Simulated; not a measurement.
# The cost of calculations on MgTi30O64

The system is a supercell of composition MgTi30O64 with a charge of −4 per cell. A run at the HSE06 level (95 atoms, 1×1×1 k mesh) took 7.9 min, on 8 threads of an Intel Xeon at 2.5 GHz (Skylake/Cascade Lake).

Cell: 95 atoms, edges of 11.017, 11.017 and 13.134 Å, angles of 53.4°, 53.4° and 73.2°, 10.76 Å³ per atom. Single points with forces, computed with an electronic-structure code. Settings: no spin polarisation. Each one ran with 8 threads of an Intel Xeon at 2.5 GHz (Skylake/Cascade Lake).

| Method | Basis | k mesh | Gap (eV) | Largest force (eV/Å) | Wall time |
| --- | --- | --- | --- | --- | --- |
| PBE | PAW (an earlier set), 420 eV | 1×1×1 shifted | 0.32 | 0.135 | 33 s |
| r²SCAN | PAW (an earlier set), 500 eV | 1×1×1 | 0.41 | 0.305 | 38 s |
| HSE06 | PAW (an earlier set), 420 eV | 1×1×1 | 0.62 | 0.872 | 7.9 min |

No ratio to PBE is drawn for r²SCAN or HSE06, since the runs differ in settings. At one k point in this cell, the results of HSE06 may be off.

The HSE06 run was launched with `dft run input.yaml --threads 8 --pin off --max-ram 19783MiB --backend cpu --events-out ev --progress --plain --runs-dir out`.

Each time is the wall time of a single run on a host shared with other jobs, which makes it rough. The program was a development build of December 2026, and later builds may differ in speed. Gaps lie between the cell's highest filled and lowest empty level on the k mesh. The 1×1×1 mesh is coarse, and a denser one would cost more. Results belong to these settings; their convergence is not shown here.
